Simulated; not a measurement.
# The cost of calculations on B4N4H14

B4N4H14 has 22 atoms, and is taken here with a charge of −1 and with spin multiplicity 2. A run at the PBE0-D4/def2-SVP level (182 basis functions) finished in 8.0 s, on 4 threads of an Arm Neoverse V2. Every run below took under ten seconds.

Neighbour distances: B–N 1.57 to 1.62 Å, N–H 1.02 Å, B–H 1.22 to 1.23 Å. Single points, run with an electronic-structure code. Settings: def2-SVP (182 functions); unrestricted; no search from other starts. Each run used 4 threads of an Arm Neoverse V2.

| Method | Energy (hartree) | Wall time | Notes |
| --- | --- | --- | --- |
| PBE-D4 | −326.31282 | 5.5 s | started from an earlier run |
| CAM-B3LYP-D4 | −326.57786 | 9.5 s | started from an earlier run |
| PBE0-D4 | −326.36480 | 8.0 s |  |

No ratio to PBE-D4 is drawn for CAM-B3LYP-D4 or PBE0-D4, because of different settings or a start from an earlier run. The highest filled level lies above zero in at least one run, where the extra charge is then held only by the finite basis.

The PBE0-D4 run was launched with `dft run in.yaml --threads 4 --pin off --events-out ev --progress --plain --max-ram 4787MiB`.

Times are wall-clock times, each measured once on a shared host, where other jobs can slow it. The program was a development build of December 2026, and later builds may differ in speed. The results hold for the settings shown, and need not be converged.
